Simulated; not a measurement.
What PBE and CCSD(T) cost for C2H6BNOSi

C2H6BNOSi (SMILES N=C1CB1[SiH2]O) has 12 atoms, and is taken here as neutral and with spin multiplicity 1. A run at the CCSD(T)/def2-TZVPP level (281 basis functions) needed 3.7 min, on 4 threads of an Arm Neoverse V2.

Neighbour distances include: Si–O 1.65 Å, B–Si 1.99 Å, C–N 1.26 Å, C–C 1.48 Å. Single points, computed with an electronic-structure code. Hardware for each run: 4 threads of an Arm Neoverse V2.

Method     Basis                       Energy (hartree)  Correlation energy (hartree)  HOMO–LUMO gap (eV)  Dipole (D)  Wall time  Notes
PBE-D4     def2-TZVPP (281 functions)  −523.75573        –                             1.57                3.24        2.5 s      also forces
r²SCAN-D4  def2-TZVPP (281 functions)  −524.02968        –                             1.98                3.32        4.5 s      also forces
PBE0-D4    def2-TZVPP (281 functions)  −523.79519        –                             3.82                –           2.8 s
ωB97M-V    def2-TZVPP (281 functions)  −524.07393        –                             8.12                3.30        11 s       also forces
ωB97X-V    def2-TZVPP (281 functions)  −524.06681        –                             8.38                –           7.0 s
B2PLYP     def2-TZVPP (281 functions)  −523.87603        –                             –                   –           6.0 s      10 frozen orbitals
MP2        def2-QZVPP (535 functions)  −523.26101        −1.03700                      –                   –           31 s       10 frozen orbitals
CCSD(T)    def2-TZVPP (281 functions)  −523.25932        −1.05486                      –                   –           3.7 min    10 frozen orbitals

On like hardware and at like settings, r²SCAN-D4/def2-TZVPP took about 1.8 times as long as PBE-D4/def2-TZVPP, and ωB97M-V/def2-TZVPP about 4.5 times. No ratio to PBE-D4/def2-TZVPP is drawn for the other higher levels, since the runs differ in settings.

The CCSD(T)/def2-TZVPP run was launched with:
    dft run in.yaml --threads 4 --pin off --events-out ev --progress --plain --max-ram 10444MiB

Each time is the wall time of a single run on a host shared with other jobs, which makes it rough. The program was a development build of December 2026, and later builds may differ in speed. Unless noted, its times include a search for a lower state from other starts. The results hold for the settings shown, and need not be converged.
